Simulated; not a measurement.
# What MP2 and CCSD(T) cost for GeSiSbH2F

GeSiSbH2F (SMILES F[SiH2][Ge]#[Sb]) has 6 atoms, and is taken here as neutral and with spin multiplicity 3, which need not be its ground state. A run at the CCSD(T)/def2-SVP level (100 basis functions) finished in 2.4 min, on 1 thread of an Arm Neoverse V1. Every run below took under five minutes.

Neighbour distances: Ge–Sb 2.64 Å, Ge–Si 2.47 Å, Si–F 1.64 Å, Si–H 1.50 Å. Single points, run with an electronic-structure code. Settings: unrestricted; core potential. Each one ran with 1 thread of an Arm Neoverse V1.

| Method | Basis | Energy (hartree) | Correlation energy (hartree) | Wall time | Notes |
| --- | --- | --- | --- | --- | --- |
| MP2 | def2-TZVPP (199 functions) | −2705.16857 | −0.88984 | 2.7 min | 19 frozen orbitals |
| CCSD(T) | def2-SVP (100 functions) | −2704.38366 | −0.61200 | 2.4 min | 19 frozen orbitals |

No cost ratio is given, since the runs differ in settings. ⟨S²⟩ of the unrestricted determinant reaches 2.31, against 2.00 for a pure spin state.

The CCSD(T)/def2-SVP run was launched with `dft run input.yaml --threads 1 --pin off --max-ram 2610MiB --events-out events.jsonl --progress --plain --runs-dir runs`.

Times are wall-clock times, each measured once on a host shared with other jobs, which makes it rough. The times of the program are those of a development build of December 2026. Unless noted, its times include a search for a lower state from other starts. The results hold for the settings shown, and need not be converged.
